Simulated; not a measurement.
# What PBE and PBE0 cost for C2H8Al2Cl4N2

C2H8Al2Cl4N2 has 18 atoms, and is taken here with a charge of −1 and with spin multiplicity 2. A run at the PBE0-D4/def2-TZVP level (394 basis functions) needed 39 s, on 4 threads of an Arm Neoverse V2. Every run below took under a minute.

Neighbour distances include: Al–Cl 2.12 to 2.13 Å, Al–Al 2.78 Å, Al–N 1.96 Å, C–N 1.49 Å. Single points, computed with an electronic-structure code. Settings: def2-TZVP (394 functions); unrestricted; no search from other starts. Each one ran with 4 threads of an Arm Neoverse V2.

| Method | Energy (hartree) | Wall time | Notes |
| --- | --- | --- | --- |
| PBE-D4 | −2515.51636 | 18 s | started from an earlier run |
| PBE0-D4 | −2515.72592 | 39 s |  |
| r²SCAN0-D4 | −2516.44971 | 53 s | started from an earlier run |

No ratio to PBE-D4 is drawn for PBE0-D4 or r²SCAN0-D4, because of different settings or a start from an earlier run. The highest filled level lies above zero in at least one run, where the extra charge is then held only by the finite basis.

The PBE0-D4 run was launched with `dft run in.yaml --threads 4 --pin off --events-out ev --progress --plain --max-ram 6963MiB`.

Times are wall-clock times, each measured once on a shared host, where other jobs can slow it. The times of the program are those of a development build of December 2026. The results hold for the settings shown, and need not be converged.
